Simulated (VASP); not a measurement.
# What PBE and r²SCAN cost for BePt3

The system is a crystal of composition BePt3. A run at the r²SCAN level (4 atoms, 7×7×7 k mesh) took 36 s in VASP, with 1 MPI rank on an Intel Xeon Platinum 8481C (Sapphire Rapids). Every run below took under five minutes.

Starting cell: 4 atoms, space group Pm-3m, edges of 3.733 Å, angles of 90°, 13.00 Å³ per atom. Relaxation of cell and atoms, computed with VASP 6.6.1. Settings: plane waves to 600 eV with PAW (Be, Pt); a 6×6×6 k mesh; no spin polarisation. PBE took 60 s with 1 MPI rank on an Intel Xeon. Result: relaxed volume 14.13 Å³/atom, no gap.

Another cell: 4 atoms, space group Pm-3m, edges of 3.670 Å, angles of 90°, 12.35 Å³ per atom. Single point, computed with VASP 6.6.1. Settings: plane waves to 660 eV with PAW (Be, Pt); a 7×7×7 k mesh; no spin polarisation. r²SCAN took 36 s with 1 MPI rank on an Intel Xeon Platinum 8481C (Sapphire Rapids). Result: no gap, pressure 39.2 GPa.

The time of r²SCAN includes a first step with PBE, which took 8.1 s.

Each step of the r²SCAN run was launched with `mpirun -np 1 vasp_std > vasp.out`.

Each time is the wall time of a single run on a shared host, where other jobs can slow it. Results belong to these settings; their convergence is not shown here.
